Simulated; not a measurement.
C3H3FLi at 3 levels of theory: results, times and hardware

C3H3FLi (SMILES C[C][C][Li][F]) has 8 atoms, and is taken here as neutral and with spin multiplicity 2. A run at the CCSD(T)/def2-SVP level (80 basis functions) took 26 s, on 1 thread of an Arm Neoverse V1.

Neighbour distances: C–C 1.26 to 1.45 Å, Li–F 1.65 Å, Li–C 1.98 Å, C–H 1.10 Å. Single points, run with an electronic-structure code. Settings: unrestricted. Hardware for each run: 1 thread of an Arm Neoverse V1.

Method   Basis                       Energy (hartree)  Correlation energy (hartree)  Wall time  Notes
MP2      def2-TZVPP (185 functions)  −222.97776        −0.74267                      16 s       4 frozen orbitals
CCSD(T)  def2-SVP (80 functions)     −222.59332        −0.62319                      26 s       4 frozen orbitals

No cost ratio is given, since the runs differ in settings.

Another geometry was used too. Neighbour distances: C–C 1.20 to 1.45 Å, Li–F 1.59 Å, Li–C 2.04 Å, C–H 1.09 Å. Single point, run with an electronic-structure code. Settings: def2-SVP (80 functions); unrestricted; no search from other starts. r²SCAN-D4 took 4.8 s on 1 thread of an Arm Neoverse V1. Result: energy −223.08631 hartree.

The CCSD(T)/def2-SVP run was launched with:
    dft run input.yaml --threads 1 --pin off --max-ram 2610MiB --events-out events.jsonl --progress --plain --runs-dir runs

Times are wall-clock times, each measured once on a shared host, where other jobs can slow it. The program was a development build of December 2026, and later builds may differ in speed. Unless noted, its times include a search for a lower state from other starts. Results belong to these settings; their convergence is not shown here.
